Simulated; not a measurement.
# C4H8N2Si: results and run times by method

C4H8N2Si (SMILES Cn1nccc1[SiH3]) has 15 atoms, and is taken here as neutral and with spin multiplicity 1. A run at the r²SCAN-D4/def2-SVP level (142 basis functions) finished in 1.6 s, on 2 threads of an Intel Xeon 6975P-C (Granite Rapids). Every run below took under ten seconds.

Neighbour distances include: Si–C 1.87 Å, N–N 1.32 Å, C–N 1.32 to 1.43 Å, C–C 1.39 to 1.40 Å. Single points, computed with an electronic-structure code. Hardware for each run: 2 threads of an Intel Xeon 6975P-C (Granite Rapids).

| Method | Basis | Energy (hartree) | HOMO–LUMO gap (eV) | Wall time | Notes |
| --- | --- | --- | --- | --- | --- |
| r²SCAN-D4 | def2-SVP (142 functions) | −555.74448 | 5.52 | 1.6 s | no search from other starts |
| HF | STO-3G (47 functions) | −547.34226 | – | 0.22 s |  |

No cost ratio is given, since the runs differ in settings.

The r²SCAN-D4/def2-SVP run was launched with `dft run input.yaml --threads 2 --pin off --max-ram 5220MiB --events-out events.jsonl --progress --plain --runs-dir runs`.

Each time is the wall time of a single run on a shared host, where other jobs can slow it. The times of the program are those of a development build of December 2026. Unless noted, its times include a search for a lower state from other starts. The results hold for the settings shown, and need not be converged.
